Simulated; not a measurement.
Timings for C2H9NO3Si: BLYP, CCSD(T) and more

C2H9NO3Si (SMILES CN(C)[Si](O)(O)O) has 16 atoms, and is taken here as neutral and with spin multiplicity 1. A run at the CCSD(T)/def2-TZVPP level (354 basis functions) took 29 s, on one NVIDIA H100 GPU and 2 threads of an AMD EPYC 7R13 (Zen 3). Every run below took under a minute.

Neighbour distances include: Si–O 1.64 Å, Si–N 1.70 Å, C–N 1.44 Å, O–H 0.96 Å. Single points, run with an electronic-structure code. Hardware for each run: one NVIDIA H100 GPU and 2 threads of an AMD EPYC 7R13 (Zen 3).

Method     Basis                       Energy (hartree)  Correlation energy (hartree)  HOMO–LUMO gap (eV)  Dipole (D)  Wall time  Notes
BLYP-D4    def2-TZVPP (354 functions)  −651.82048        –                             4.62                –           8.0 s
revPBE-D4  def2-TZVPP (354 functions)  −651.75004        –                             4.79                –           8.0 s
B97M-V     def2-TZVPP (354 functions)  −651.75149        –                             5.35                –           8.6 s
r²SCAN-D4  def2-TZVPP (354 functions)  −651.69211        –                             5.67                1.54        8.5 s      also forces
HSE06-D4   def2-TZVPP (354 functions)  −651.36343        –                             6.21                –           10 s
PBE0-D4    def2-TZVPP (354 functions)  −651.38851        –                             6.98                –           9.6 s
ωB97X-V    def2-TZVPP (354 functions)  −651.74124        –                             11.26               –           14 s
PBE-QIDH   def2-TZVPP (354 functions)  −651.25406        –                             –                   –           17 s       11 frozen orbitals
MP2        def2-QZVPP (682 functions)  −650.84420        −1.50531                      –                   –           17 s       11 frozen orbitals
RPA@PBE    def2-TZVPP (354 functions)  −651.43670        −2.20486                      –                   –           13 s       11 frozen orbitals
CCSD(T)    def2-TZVPP (354 functions)  −650.80184        −1.49040                      –                   –           29 s       11 frozen orbitals

No ratio to BLYP-D4/def2-TZVPP is drawn for the higher levels, because of different settings or a GPU on a shared host. A busy host probably lengthened several of these runs.

The CCSD(T)/def2-TZVPP run was launched with:
    dft run in.yaml --threads 2 --pin off --events-out ev --progress --plain --max-ram 32768MiB --backend cuda --devices 0, --max-vram 18GiB

Each time is the wall time of a single run on a host shared with other jobs, which makes it rough. Other jobs may have used the GPU too. The program was a development build of December 2026, and later builds may differ in speed. Unless noted, its times include a search for a lower state from other starts. The results hold for the settings shown, and need not be converged.
